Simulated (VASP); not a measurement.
# Timings for Cs2AgGaCl6: PBEsol and r²SCAN

The system is a crystal of composition Cs2AgGaCl6. A run at the r²SCAN level (10 atoms, 3×3×3 k mesh) took 6.5 min in VASP, with 1 MPI rank on an Intel Xeon Platinum 8259CL (Cascade Lake). Every run below took under ten minutes.

Cell: 10 atoms, space group Fm-3m, edges of 7.378 Å, angles of 60°, 28.40 Å³ per atom. Single points with forces and stress, run with VASP 6.6.1. Settings: no spin polarisation.
- PBEsol (plane waves to 500 eV with PAW (Ag, Cl, Cs_sv, Ga_d); 4×4×4 mesh; also fields on a grid): 1.9 min with 1 MPI rank on an Intel Xeon (Emerald Rapids); gap 0.87 eV, pressure −2.3 GPa, largest force 0.020 eV/Å
- r²SCAN (plane waves to 520 eV with PAW (Ag, Cl, Cs_sv, Ga_d); 3×3×3 mesh): 6.5 min with 1 MPI rank on an Intel Xeon Platinum 8259CL (Cascade Lake); gap 1.47 eV, pressure −1.5 GPa, largest force 0.130 eV/Å

No cost ratio is given, since the runs differ in hardware and settings. The time of r²SCAN includes a first step with PBE, which took 88 s.

Each step of the r²SCAN run was launched with `mpirun -np 1 vasp_std > vasp.out`.

Each time is the wall time of a single run on a host shared with other jobs, which makes it rough. Gaps are read on the k mesh, which can miss the band edges. The results hold for the settings shown, and need not be converged.
